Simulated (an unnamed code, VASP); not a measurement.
# How long does HSE06 take for ZrSi22O48?

The system is a supercell of composition ZrSi22O48 with a charge of −4 per cell. A run at the HSE06 level (71 atoms, 1×1×1 k mesh) needed 8.1 min in VASP, on one NVIDIA H100 GPU and 4 MPI ranks on an AMD EPYC 7R13 (Zen 3).

Cell: 71 atoms, edges of 10.042, 10.042 and 11.019 Å, angles of 90°, 90° and 120°, 13.55 Å³ per atom. Single points with forces and stress, run with VASP 6.6.1. Settings: a 1×1×1 k mesh; no spin polarisation.
- PBE (plane waves to 520 eV with PAW (O, Si, Zr_sv); also fields on a grid): 9.3 min with 1 MPI rank on an Intel Xeon; largest force 0.143 eV/Å
- r²SCAN (plane waves to 580 eV with PAW (O, Si, Zr_sv); also fields on a grid): 20 min with 1 MPI rank on an AMD EPYC (Zen 5); largest force 0.413 eV/Å
- HSE06 (plane waves to 520 eV with PAW (O, Si, Zr_sv); PRECFOCK = Fast): 8.1 min on one NVIDIA H100 GPU and 4 MPI ranks on an AMD EPYC 7R13 (Zen 3); largest force 0.652 eV/Å

No ratio to PBE is drawn for r²SCAN or HSE06, since the runs differ in hardware and settings. The times of r²SCAN and HSE06 include a first step with PBE, which took 6.7 min and 2.3 min. A busy host probably lengthened the run of HSE06.

The cell is the same as above. Single points with forces, run with the unnamed code. Settings: no spin polarisation. Hardware for each run: 8 threads of an Intel Xeon Platinum 8259CL (Cascade Lake).
- PBE (plane waves to 420 eV with PAW (an earlier set); 1×1×1 shifted mesh): gap 3.82 eV, largest force 0.051 eV/Å
- r²SCAN (plane waves to 500 eV with PAW (an earlier set); 1×1×1 mesh): gap 3.92 eV, largest force 0.550 eV/Å
- HSE06 (plane waves to 420 eV with PAW (an earlier set); 1×1×1 mesh): gap 5.03 eV, largest force 0.768 eV/Å

No ratio to PBE is drawn for r²SCAN or HSE06, since the runs differ in settings.

Each step of the HSE06 (VASP) run was launched with `mpirun -np 4 vasp_gam > vasp.out`.

Times are wall-clock times, each measured once on a host shared with other jobs, which makes it rough. Other jobs may have used the GPU too. Gaps lie between the cell's highest filled and lowest empty level on the k mesh. The 1×1×1 mesh is coarse, and a denser one would cost more. Results belong to these settings; their convergence is not shown here.
